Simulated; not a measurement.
# Timings for B18N18O: PBE, HSE06 and more

The system is a supercell of composition B18N18O. A run at the HSE06 level (37 atoms, 1×1×1 shifted k mesh) took 27 s, on 8 threads of an Arm Neoverse N1.

Cell: 37 atoms, edges of 7.465, 7.465 and 6.495 Å, angles of 90°, 90° and 120°, 8.47 Å³ per atom. Single points with forces, run with an electronic-structure code. Settings: no spin polarisation. Each run used 8 threads of an Arm Neoverse N1.
- LDA (plane waves to 420 eV with PAW (an earlier set); 1×1×1 shifted mesh): 2.0 s; gap 3.21 eV, largest force 0.539 eV/Å
- PBE (plane waves to 420 eV with PAW (an earlier set); 2×2×2 shifted mesh): 4.9 s; gap 3.36 eV, largest force 0.232 eV/Å
- r²SCAN (plane waves to 500 eV with PAW (an earlier set); 1×1×1 shifted mesh): 4.4 s; gap 3.86 eV, largest force 0.330 eV/Å
- HSE06 (plane waves to 420 eV with PAW (an earlier set); 1×1×1 shifted mesh): 27 s; gap 4.86 eV, largest force 1.046 eV/Å

With matching settings and hardware, HSE06 took about 13 times as long as LDA. No ratio to LDA is drawn for r²SCAN, since the runs differ in settings. From LDA to HSE06 the gap goes from 3.21 to 4.86 eV.

The HSE06 run was launched with `dft run input.yaml --threads 8 --pin off --max-ram 18841MiB --backend cpu --events-out ev --progress --plain --runs-dir out`.

Times are wall-clock times, each measured once on a shared host, where other jobs can slow it. The program was a development build of December 2026, and later builds may differ in speed. Gaps lie between the cell's highest filled and lowest empty level on the k mesh. The 1×1×1 mesh is coarse, and a denser one would cost more. The results hold for the settings shown, and need not be converged.
